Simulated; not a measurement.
# NH2S: results and run times by method

NH2S has 4 atoms, and is taken here with a charge of +1 and with spin multiplicity 3, which need not be its ground state. A run at the CCSD(T)/def2-QZVPP level (187 basis functions) took 21 s, on 4 threads of an Arm Neoverse V2.

Neighbour distances: N–S 1.62 Å, S–H 1.35 Å, N–H 1.02 Å. Single points, computed with an electronic-structure code.

| Method | Basis | Energy (hartree) | Correlation energy (hartree) | Wall time | Hardware | Notes |
| --- | --- | --- | --- | --- | --- | --- |
| PBE | cc-pVDZ (42 functions) | −453.46418 | – | 0.54 s | 1 thread, AMD EPYC 9R45 (Zen 5) | unrestricted |
| r²SCAN | cc-pVDZ (42 functions) | −453.64137 | – | 0.78 s | 1 thread, AMD EPYC 9R45 (Zen 5) | unrestricted; also forces |
| HF | cc-pVDZ (42 functions) | −452.74002 | – | 0.24 s | 1 thread, AMD EPYC 9R45 (Zen 5) | unrestricted |
| B3LYP | cc-pVDZ (42 functions) | −453.71238 | – | 0.48 s | 1 thread, AMD EPYC 9R45 (Zen 5) | unrestricted |
| CAM-B3LYP | cc-pVDZ (42 functions) | −453.67488 | – | 0.54 s | 1 thread, AMD EPYC 9R45 (Zen 5) | unrestricted |
| HSE06 | cc-pVDZ (42 functions) | −453.48343 | – | 0.60 s | 1 thread, AMD EPYC 9R45 (Zen 5) | unrestricted |
| B2PLYP | cc-pVDZ (42 functions) | −453.50229 | – | 0.99 s | 1 thread, AMD EPYC 9R45 (Zen 5) | 6 frozen orbitals; unrestricted |
| MP2 | cc-pVDZ (42 functions) | −452.99256 | −0.26609 | 0.24 s | 1 thread, AMD EPYC 9R45 (Zen 5) | 6 frozen orbitals; restricted open-shell; no search from other starts; also forces |
| RPA@PBE | cc-pVDZ (42 functions) | −453.17039 | −0.46201 | 0.90 s | 1 thread, AMD EPYC 9R45 (Zen 5) | 6 frozen orbitals; unrestricted |
| CCSD(T) | cc-pVDZ (42 functions) | −453.03643 | −0.29641 | 1.5 s | 1 thread, AMD EPYC 9R45 (Zen 5) | 6 frozen orbitals; unrestricted; also forces |
| CCSD(T) | def2-TZVPP (101 functions) | −453.14972 | −0.37286 | 11 s | 1 × NVIDIA H100 + 2 threads, AMD EPYC 7R13 (Zen 3) | 6 frozen orbitals; unrestricted |
| CCSD(T) | def2-QZVPP (187 functions) | −453.18784 | −0.39680 | 21 s | 4 threads, Arm Neoverse V2 | 6 frozen orbitals; unrestricted |
| CCSDT | cc-pVDZ (42 functions) | −453.03763 | −0.29766 | 3.7 s | 1 thread, AMD EPYC 9R45 (Zen 5) | 6 frozen orbitals; unrestricted; density fitting |
| CCSDT(Q) | cc-pVDZ (42 functions) | −453.03856 | −0.29854 | 10 s | 1 thread, AMD EPYC 9R45 (Zen 5) | 6 frozen orbitals; unrestricted |

No ratio to PBE/cc-pVDZ is drawn for the higher levels, because of different hardware or settings or searches for a lower state. CCSDT(Q)/cc-pVDZ lies 2.13 millihartree below CCSD(T)/cc-pVDZ.

The CCSD(T)/def2-QZVPP run was launched with `dft run in.yaml --threads 4 --pin off --events-out ev --progress --plain --max-ram 9574MiB`.

Each time is the wall time of a single run on a host shared with other jobs, which makes it rough. Other jobs may have used the GPU too. The times of the program are those of a development build of December 2026. Unless noted, its times include a search for a lower state from other starts. Results belong to these settings; their convergence is not shown here.
